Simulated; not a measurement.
# The cost of calculations on MnAuO2

The system is a crystal of composition MnAuO2. A run at the r²SCAN level (8 atoms, 12×8×4 k mesh) took 2.5 min, on 1 thread of an Intel Xeon 6975P-C (Granite Rapids). Every run below took under five minutes.

Cell: 8 atoms, space group Pmmn, edges of 2.850, 3.863 and 9.394 Å, angles of 90°, 12.93 Å³ per atom. Single points with forces, stress and populations, computed with an electronic-structure code. Settings: spin-polarised. Hardware for each run: 1 thread of an Intel Xeon 6975P-C (Granite Rapids).
- PBE (plane waves to 420 eV with PAW; 8×6×4 mesh): 35 s; no gap, pressure −0.1 GPa, largest force 0.014 eV/Å, net moment 6.49 μB
- r²SCAN (plane waves to 500 eV with PAW; 12×8×4 mesh): 2.5 min; no gap, pressure −4.1 GPa, largest force 0.149 eV/Å, net moment 6.58 μB

No cost ratio is given, since the runs differ in settings.

The r²SCAN run was launched with `dft run input.yaml --threads 1 --pin off --max-ram 2560MiB --backend cpu --events-out ev --progress --plain --runs-dir out`.

Each time is the wall time of a single run on a host shared with other jobs, which makes it rough. The times of the program are those of a development build of December 2026. With spin, its times can include a search for a lower state. Some runs may not have reached the lowest state. Results belong to these settings; their convergence is not shown here.
